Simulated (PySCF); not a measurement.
# What PBE and PBE0 cost for C7H11F

C7H11F (SMILES FCCC1CC12CC2) has 19 atoms, and is taken here as neutral and with spin multiplicity 1. An NMR calculation at the PBE0/pcSseg-1 level (191 basis functions) finished in 44 s in PySCF, on 1 thread of an Arm Neoverse N1.

Neighbour distances: C–F 1.38 Å, C–C 1.48 to 1.52 Å, C–H 1.08 to 1.10 Å. NMR calculations, run with PySCF 2.14.0 (with in-house routines). Settings: density fitting. Hardware for each run: 1 thread of an Arm Neoverse N1.
- PBE (pcSseg-0, 94 functions; also fields on a grid): 29 s; mean C shielding 161.6 ppm, mean H shielding 31.31 ppm, HOMO–LUMO gap 8.01 eV
- PBE0 (pcSseg-1, 191 functions; also field gradients): 44 s; mean C shielding 160.0 ppm, mean H shielding 30.03 ppm, HOMO–LUMO gap 9.38 eV

No ratio is drawn from the two times, since the runs differ in settings.

Times are wall-clock times, each measured once on a host shared with other jobs, which makes it rough. The results hold for the settings shown, and need not be converged.
